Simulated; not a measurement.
# The cost of calculations on Ge63Sb

The system is a supercell of composition Ge63Sb with a charge of +1 per cell. A run at the HSE06 level (64 atoms, 1×1×1 shifted k mesh) took 64 s, on one NVIDIA GB300 GPU and 8 threads of an Arm Neoverse V2. Every run below took under five minutes.

Cell: 64 atoms, edges of 11.351 Å, angles of 90°, 22.85 Å³ per atom. Single points with forces, populations and analysis of states, run with an electronic-structure code. Settings: a 1×1×1 shifted k mesh; no spin polarisation; symmetry off. Each one ran with one NVIDIA GB300 GPU and 8 threads of an Arm Neoverse V2.
- r²SCAN (plane waves to 500 eV with PAW): 7.9 s; gap 0.91 eV, largest force 0.037 eV/Å
- HSE06 (plane waves to 420 eV with PAW): 64 s; largest force 0.045 eV/Å

No cost ratio is given, since the runs differ in settings. At one k point in this cell, the results of HSE06 may be off.

The HSE06 run was launched with `dft run in.yaml --threads 8 --pin off --max-ram 118750MiB --runs-dir r --events-out ev --progress --plain --backend cuda --devices 0,`.

Times are wall-clock times, each measured once on a host shared with other jobs, which makes it rough. Other jobs may have used the GPU too. The times of the program are those of a development build of December 2026. Gaps lie between the cell's highest filled and lowest empty level on the k mesh. The results hold for the settings shown, and need not be converged.
